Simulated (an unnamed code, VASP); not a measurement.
# What PBE and PBE0 cost for W17ZnS35

The system is a supercell of composition W17ZnS35. A run at the PBE0 level (53 atoms, 1×1×1 k mesh) needed 9.6 min in VASP, on one NVIDIA H100 GPU and 4 MPI ranks on an AMD EPYC 7R13 (Zen 3).

Cell: 53 atoms, edges of 9.381, 9.381 and 12.165 Å, angles of 90°, 90° and 120°, 17.49 Å³ per atom. Single points with forces, run with the unnamed code. Settings: no spin polarisation. Hardware for each run: one NVIDIA H100 GPU and 2 threads of an AMD EPYC 7R13 (Zen 3).

| Method | Basis | k mesh | Gap (eV) | Largest force (eV/Å) |
| --- | --- | --- | --- | --- |
| PBE | PAW (an earlier set), 420 eV | 2×2×2 shifted | 0.14 | 0.786 |
| r²SCAN | PAW (an earlier set), 500 eV | 1×1×1 shifted | 0.46 | 0.352 |

Cell: 53 atoms, edges of 9.381, 9.381 and 12.165 Å, angles of 90°, 90° and 120°, 17.49 Å³ per atom. Its atoms' positions may differ from those above. Single point with forces and stress, run with VASP 6.6.1. Settings: plane waves to 400 eV with PAW (S, W_sv, Zn); a 1×1×1 k mesh; no spin polarisation. PBE0 (PRECFOCK = Fast) took 9.6 min on one NVIDIA H100 GPU and 4 MPI ranks on an AMD EPYC 7R13 (Zen 3). Result: gap 1.49 eV, pressure 1.8 GPa, largest force 0.649 eV/Å.

The forces show that the atoms are well away from equilibrium. The time of PBE0 includes a first step with PBE, which took 2.6 min. A busy host probably lengthened the run of PBE0.

Each step of the PBE0 run was launched with `mpirun -np 4 vasp_gam > vasp.out`.

Each time is the wall time of a single run on a shared host, where other jobs can slow it. Other jobs may have used the GPU too. The unnamed code was a development build of December 2026. Gaps lie between the cell's highest filled and lowest empty level on the k mesh. The 1×1×1 mesh is coarse, and a denser one would cost more. The results hold for the settings shown, and need not be converged.
